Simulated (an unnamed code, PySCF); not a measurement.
# What KT3 cost for C5H3N

C5H3N (SMILES C=CC#CC#N) has 9 atoms, and is taken here as neutral and with spin multiplicity 1. A run at the MP2/def2-TZVPP level (228 basis functions) finished in the unnamed code, on 2 threads of an Intel Xeon at 2.7 GHz.

Neighbour distances: C–N 1.16 Å, C–C 1.21 to 1.41 Å, C–H 1.08 to 1.09 Å. NMR calculations, run with PySCF 2.14.0 (with in-house routines). Settings: pcSseg-2 (258 functions); density fitting. Each run used 1 thread of an Arm Neoverse V1.

| Method | Mean C shielding (ppm) | Mean H shielding (ppm) | HOMO–LUMO gap (eV) | Wall time | Notes |
| --- | --- | --- | --- | --- | --- |
| KT3 | 84.3 | 25.50 | 3.72 | 31 s |  |
| B97-2 | 78.0 | 25.35 | 5.28 | 21 s |  |
| PBE0 | 75.9 | 25.17 | 5.56 | 23 s | also field gradients |
| ωB97X-D | 75.6 | 25.30 | 8.99 | 28 s |  |

With matching settings and hardware, ωB97X-D took about 0.88 times as long as KT3. A ratio under one can come from fewer iterations or a quieter host. No ratio to KT3 is drawn for PBE0, since the runs differ in settings.

Another geometry was used too. Neighbour distances: C–N 1.17 Å, C–C 1.23 to 1.41 Å, C–H 1.09 to 1.10 Å. Single points, computed with the unnamed code. Hardware for each run: 2 threads of an Intel Xeon at 2.7 GHz.

| Method | Basis | Energy (hartree) | Correlation energy (hartree) | Notes |
| --- | --- | --- | --- | --- |
| MP2 | def2-TZVPP (228 functions) | −246.47778 | −0.95347 | 6 frozen orbitals |
| CCSD(T) | def2-SVP (99 functions) | −246.10239 | −0.85538 | 6 frozen orbitals |

Another geometry was used too. Neighbour distances: C–N 1.15 Å, C–C 1.21 to 1.40 Å, C–H 1.08 Å. Single point, computed with the unnamed code. Settings: def2-SVP (99 functions); no search from other starts. r²SCAN-D4 result: energy −246.64651 hartree.

The MP2/def2-TZVPP run was launched with `dft run input.yaml --threads 2 --pin off --max-ram 4350MiB --events-out events.jsonl --progress --plain --runs-dir runs`.

Times are wall-clock times, each measured once on a host shared with other jobs, which makes it rough. The unnamed code was a development build of December 2026. The results hold for the settings shown, and need not be converged.
